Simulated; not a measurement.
Timings for Zn4TeO3: PBE, HSE06 and more

The system is a crystal of composition Zn4TeO3. A run at the HSE06 level (8 atoms, 4×4×4 k mesh) took 88 s, on one NVIDIA H100 GPU and 2 threads of an AMD EPYC 7R13 (Zen 3). Every run below took under five minutes.

Cell: 8 atoms, space group I-42m, edges of 5.879 Å, angles of 129.2°, 129.2° and 74.6°, 14.85 Å³ per atom. Single points with forces, stress and bands on a path, run with an electronic-structure code. Settings: no spin polarisation.

Method  Basis        k mesh  Gap (eV)  Pressure (GPa)  Largest force (eV/Å)  Wall time  Hardware                                            Notes
PBE     PAW, 420 eV  8×8×8   0.14      4.1             0.014                 25 s       2 threads, AMD EPYC 7R13 (Zen 3)
r²SCAN  PAW, 500 eV  8×8×8   0.59      0.0             0.004                 29 s       2 threads, AMD EPYC 7R13 (Zen 3)
HSE06   PAW, 420 eV  4×4×4   1.25      1.2             0.029                 88 s       1 × NVIDIA H100 + 2 threads, AMD EPYC 7R13 (Zen 3)  also fields on a grid

No ratio to PBE is drawn for r²SCAN or HSE06, since the runs differ in hardware or settings.

Starting cell: 8 atoms, space group I-42m, edges of 5.962 Å, angles of 129.3°, 129.3° and 74.5°, 15.47 Å³ per atom. Relaxation of cell and atoms, run with an electronic-structure code. Settings: plane waves to 500 eV with PAW; a 6×6×6 k mesh; no spin polarisation. r²SCAN took 57 s on 2 threads of an AMD EPYC 7R13 (Zen 3). Result: relaxed volume 14.85 Å³/atom, gap 0.59 eV.

The r²SCAN (relaxation) run was launched with:
    dft run input.yaml --threads 2 --pin off --max-ram 29491MiB --backend cpu --events-out ev --progress --plain --runs-dir out

Times are wall-clock times, each measured once on a host shared with other jobs, which makes it rough. Other jobs may have used the GPU too. The program was a development build of December 2026, and later builds may differ in speed. Gaps are read on the k mesh, which can miss the band edges. The results hold for the settings shown, and need not be converged.
